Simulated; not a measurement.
# What r²SCAN and PBE0 cost for CH2BeSi

CH2BeSi (SMILES [BeH][CH]=[Si]) has 5 atoms, and is taken here as neutral and with spin multiplicity 3, which need not be its ground state. A run at the PBE0/def2-TZVPD level (120 basis functions) finished in 38 s, on 1 thread of an Intel Xeon at 2.5 GHz (Skylake/Cascade Lake). Every run below took under a minute.

Neighbour distances: Si–C 1.68 Å, Be–C 1.66 Å, C–H 1.09 Å, Be–H 1.33 Å. Single point, computed with an electronic-structure code. Settings: def2-TZVPD (120 functions); unrestricted. PBE0 took 38 s on 1 thread of an Intel Xeon at 2.5 GHz (Skylake/Cascade Lake). Result: energy −343.19628 hartree.

Another geometry was used too. Neighbour distances: Si–C 1.76 Å, Be–C 1.67 Å, C–H 1.10 Å, Be–H 1.29 Å. Single point, run with an electronic-structure code. Settings: def2-SVP (51 functions); unrestricted; no search from other starts. r²SCAN-D4 took 6.9 s on 1 thread of an Intel Xeon at 2.5 GHz (Skylake/Cascade Lake). Result: energy −343.17982 hartree.

The PBE0/def2-TZVPD run was launched with `dft run input.yaml --threads 1 --pin off --max-ram 2610MiB --events-out events.jsonl --progress --plain --runs-dir runs`.

Times are wall-clock times, each measured once on a shared host, where other jobs can slow it. The program was a development build of December 2026, and later builds may differ in speed. Unless noted, its times include a search for a lower state from other starts. Results belong to these settings; their convergence is not shown here.
